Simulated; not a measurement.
# The cost of calculations on WH7SF

WH7SF has 10 atoms, and is taken here as neutral and with spin multiplicity 1. A geometry optimisation at the PBE0/def2-SVP level (99 basis functions) took 75 s, on 2 threads of an Arm Neoverse V1. Every run below took under five minutes.

Neighbour distances at the start: W–F 1.87 Å, W–H 1.63 to 1.70 Å, S–H 1.35 to 1.38 Å. No bond of normal length joins WH5F and H2S, which come within 2.12 Å. Geometry optimisation, run with an electronic-structure code. Settings: def2-SVP (99 functions); core potential. PBE0 took 75 s on 2 threads of an Arm Neoverse V1. Result: energy −568.78975 hartree, dipole 4.08 D.

Neighbour distances at the start: W–F 1.89 Å, W–H 1.66 to 1.72 Å, S–H 1.36 to 1.39 Å. No bond of normal length joins WH5F and H2S, which come within 1.86 Å. Geometry optimisation, computed with an electronic-structure code. Settings: def2-SVP (99 functions); core potential. PBE-D4 took 23 s on 2 threads of an AMD EPYC 9R45 (Zen 5). Result: energy −568.89739 hartree, dipole 1.45 D.

The PBE0 run was launched with `dft run input.yaml --threads 2 --pin off --max-ram 3072MiB --backend cpu --events-out ev --progress --plain --runs-dir out`.

Times are wall-clock times, each measured once on a shared host, where other jobs can slow it. The times of the program are those of a development build of December 2026. Unless noted, its times include a search for a lower state from other starts. The results hold for the settings shown, and need not be converged.
